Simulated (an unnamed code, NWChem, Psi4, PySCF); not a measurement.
# The cost of calculations on AgCl

AgCl has 2 atoms, and is taken here with a charge of +1 and with spin multiplicity 2. A run at the CCSD(T)/def2-TZVPP level (98 basis functions) needed 44 s in the unnamed code, on 1 thread of an Arm Neoverse V2.

Neighbour distances: Ag–Cl 2.29 Å. Single points, run with the unnamed code. Settings: unrestricted.

| Method | Basis | Energy (hartree) | Correlation energy (hartree) | Wall time | Hardware | Notes |
| --- | --- | --- | --- | --- | --- | --- |
| BLYP | def2-TZVPP (98 functions) | −606.83564 | – | 26 s | 1 thread, Arm Neoverse V2 | core potential |
| PBE | def2-TZVPP (98 functions) | −606.68946 | – | 25 s | 1 thread, Arm Neoverse V2 | core potential |
| r²SCAN | def2-TZVPP (98 functions) | −606.88305 | – | 41 s | 1 thread, Arm Neoverse V2 | core potential |
| HF | def2-TZVPP (98 functions) | −605.35637 | – | 6.3 s | 1 thread, Arm Neoverse V2 | core potential |
| B3LYP | def2-TZVPP (98 functions) | −606.93253 | – | 13 s | 1 thread, Arm Neoverse V2 | core potential |
| BHLYP | def2-TZVPP (98 functions) | −606.77943 | – | 13 s | 1 thread, Arm Neoverse V2 | core potential |
| PBE0 | def2-TZVPP (98 functions) | −606.71038 | – | 14 s | 1 thread, Arm Neoverse V2 | core potential |
| B2PLYP | STO-3G (36 functions) | −5602.86371 | – | 21 s | 1 thread, Arm Neoverse V1 | 19 frozen orbitals |
| MP2 | def2-TZVPP (98 functions) | −606.15468 | −0.79831 | 13 s | 1 thread, Arm Neoverse V2 | 5 frozen orbitals; core potential |
| CCSD(T) | def2-TZVPP (98 functions) | −606.17157 | −0.81520 | 44 s | 1 thread, Arm Neoverse V2 | 5 frozen orbitals; core potential |
| CCSDT | STO-3G (36 functions) | −5601.02743 | −0.02800 | 13 s | 1 thread, Arm Neoverse V1 | 19 frozen orbitals |
| CCSDT(Q) | STO-3G (36 functions) | −5601.02767 | −0.02825 | 20 s | 1 thread, Arm Neoverse V1 | 19 frozen orbitals |
| full CI | STO-3G (36 functions) | −5601.02811 | – | 4.1 min | 1 thread, Arm Neoverse V1 | 19 frozen orbitals |

No ratio to PBE/def2-TZVPP is drawn for the higher levels, because of different hardware or settings or searches for a lower state. MP2/def2-TZVPP gives 98 % of the correlation energy of CCSD(T)/def2-TZVPP.

The geometry is the same as above. Single points, run with Psi4 1.11. Settings: def2-TZVPP (98 functions); unrestricted; core potential.

| Method | Energy (hartree) | Correlation energy (hartree) | Notes |
| --- | --- | --- | --- |
| PBE | −606.68946 | – | also forces |
| TPSS | −606.83251 | – | also forces |
| HF | −605.33469 | – | also forces |
| PBE0 | −606.69333 | – | also forces |
| B2PLYP | −606.63387 | – | 5 frozen orbitals; density fitting for correlation |
| MP2 | −606.13223 | −0.79754 | 5 frozen orbitals |
| MP3 | −606.11848 | −0.78379 | 5 frozen orbitals |
| CCSD | −606.12793 | −0.79324 | 5 frozen orbitals |

MP2 gives 101 % of the correlation energy of CCSD.

The geometry is the same as above. Single points, computed with PySCF 2.14.0. Settings: def2-TZVPP (98 functions); unrestricted; core potential. Each one ran with 1 thread of an Arm Neoverse V1.

| Method | Energy (hartree) | Notes |
| --- | --- | --- |
| PBE | −606.68946 |  |
| r²SCAN | −606.88305 |  |
| B3LYP | −606.93253 |  |
| B2PLYP | −606.65227 | 5 frozen orbitals |

The geometry is the same as above. Single points, run with NWChem 7.3.0. Settings: def2-TZVPP (98 functions); unrestricted; core potential. Hardware for each run: 1 thread of an Intel Xeon Platinum 8488C (Sapphire Rapids).

| Method | Energy (hartree) | Correlation energy (hartree) | Notes |
| --- | --- | --- | --- |
| PBE | −606.68946 | – |  |
| r²SCAN | −606.88305 | – |  |
| HF | −605.35637 | – |  |
| B3LYP | −606.93253 | – |  |
| B2PLYP | −606.65227 | – | 5 frozen orbitals |
| MP2 | −606.15468 | −0.79831 | 5 frozen orbitals |

The CCSD(T)/def2-TZVPP run was launched with `dft run run.yaml --threads 1 --pin off --max-ram 3480MiB --events-out events.jsonl --progress --plain --runs-dir runs`.

Each time is the wall time of a single run on a shared host, where other jobs can slow it. The times of the unnamed code are those of a development build of December 2026. Unless noted, its times include a search for a lower state from other starts. Results belong to these settings; their convergence is not shown here.
